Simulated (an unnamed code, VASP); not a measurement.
# What r²SCAN cost for K2PdBr6

The system is a crystal of composition K2PdBr6. A relaxation of cell and atoms at the r²SCAN+rVV10 level (9 atoms, 6×6×6 k mesh) took 3.7 min in the unnamed code, on 4 threads of an AMD EPYC (Zen 3).

Starting cell: 9 atoms, space group P-31m, edges of 7.419, 7.419 and 6.379 Å, angles of 90°, 90° and 120°, 33.78 Å³ per atom. Relaxation of cell and atoms, computed with the unnamed code. Further output: fields on a grid. Settings: plane waves to 500 eV with PAW; a 6×6×6 k mesh; no spin polarisation. r²SCAN+rVV10 took 3.7 min on 4 threads of an AMD EPYC (Zen 3). Result: relaxed volume 33.20 Å³/atom, gap 1.03 eV.

The cell is the same as at the start above. Single point with forces and stress, run with VASP 6.6.1. Settings: plane waves to 500 eV with PAW (Br, K_sv, Pd); a 6×6×4 k mesh; no spin polarisation; PBEsol with 1 MPI rank on an Intel Xeon. Result: gap 0.84 eV, pressure 0.0 GPa, largest force 0.010 eV/Å.

The r²SCAN+rVV10 run was launched with `dft run input.yaml --threads 4 --pin off --max-ram 4608MiB --backend cpu --events-out ev --progress --plain --runs-dir out`.

Each time is the wall time of a single run on a shared host, where other jobs can slow it. The unnamed code was a development build of December 2026, and later builds may differ in speed. Gaps are read on the k mesh, which can miss the band edges. Results belong to these settings; their convergence is not shown here.
